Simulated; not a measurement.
# PNHF: results and run times by method

PNHF (SMILES N=PF) has 4 atoms, and is taken here as neutral and with spin multiplicity 1. A run at the CCSD(T)/def2-TZVPP level (118 basis functions) took 30 s, on 1 thread of an Intel Xeon at 2.5 GHz (Skylake/Cascade Lake). Every run below took under a minute.

Neighbour distances: P–F 1.63 Å, P–N 1.54 Å, N–H 1.02 Å. Single points, run with an electronic-structure code. Each one ran with 1 thread of an Intel Xeon at 2.5 GHz (Skylake/Cascade Lake).
- PBE0 (def2-TZVPD, 129 functions; also forces): 7.5 s; energy −496.36282 hartree, HOMO–LUMO gap 6.81 eV, dipole 0.37 D
- CCSD(T) (def2-TZVPP, 118 functions; 7 frozen orbitals): 30 s; energy −495.94064 hartree, correlation energy −0.63667 hartree

No ratio is drawn from the two times, since the runs differ in settings. A busy host probably lengthened the run of CCSD(T)/def2-TZVPP.

Another geometry was used too. Neighbour distances: P–F 1.68 Å, P–N 1.52 Å, N–H 1.01 Å. Single point, run with an electronic-structure code. Settings: def2-SVP (51 functions); no search from other starts. r²SCAN-D4 took 5.2 s on 1 thread of an Intel Xeon at 2.5 GHz (Skylake/Cascade Lake). Result: energy −496.22574 hartree.

A busy host probably lengthened the run of r²SCAN-D4.

The CCSD(T)/def2-TZVPP run was launched with `dft run input.yaml --threads 1 --pin off --max-ram 2610MiB --events-out events.jsonl --progress --plain --runs-dir runs`.

Each time is the wall time of a single run on a host shared with other jobs, which makes it rough. The program was a development build of December 2026, and later builds may differ in speed. Unless noted, its times include a search for a lower state from other starts. Results belong to these settings; their convergence is not shown here.
